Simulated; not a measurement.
# What r²SCAN and PBE-QIDH cost for InSiNH5Cl3

InSiNH5Cl3 (SMILES [SiH3][NH2+][In-]([Cl])([Cl])[Cl]) has 11 atoms, and is taken here as neutral and with spin multiplicity 3, which need not be its ground state. A run at the PBE-QIDH/def2-SVPD level (197 basis functions) needed 59 s, on 4 threads of an Arm Neoverse V1.

Neighbour distances include: In–Cl 2.30 to 2.31 Å, In–N 2.40 Å, Si–N 1.78 Å, Si–H 1.46 to 1.47 Å. Single point, run with an electronic-structure code. Settings: def2-SVP (137 functions); unrestricted; no search from other starts; core potential. r²SCAN-D4 took 14 s on 2 threads of an Arm Neoverse V2. Result: energy −1917.35125 hartree.

Another geometry was used too. Neighbour distances include: In–Cl 2.14 Å, In–N 2.12 Å, Si–N 1.65 Å, Si–H 1.36 Å. The geometry need not be a minimum. Single point, run with an electronic-structure code. Settings: def2-SVPD (197 functions); unrestricted; core potential. PBE-QIDH (25 frozen orbitals) took 59 s on 4 threads of an Arm Neoverse V1. Result: energy −1915.95008 hartree.

The PBE-QIDH/def2-SVPD run was launched with `dft run in.yaml --threads 4 --pin off --events-out ev --progress --plain --max-ram 11315MiB`.

Each time is the wall time of a single run on a shared host, where other jobs can slow it. The program was a development build of December 2026, and later builds may differ in speed. Unless noted, its times include a search for a lower state from other starts. Results belong to these settings; their convergence is not shown here.
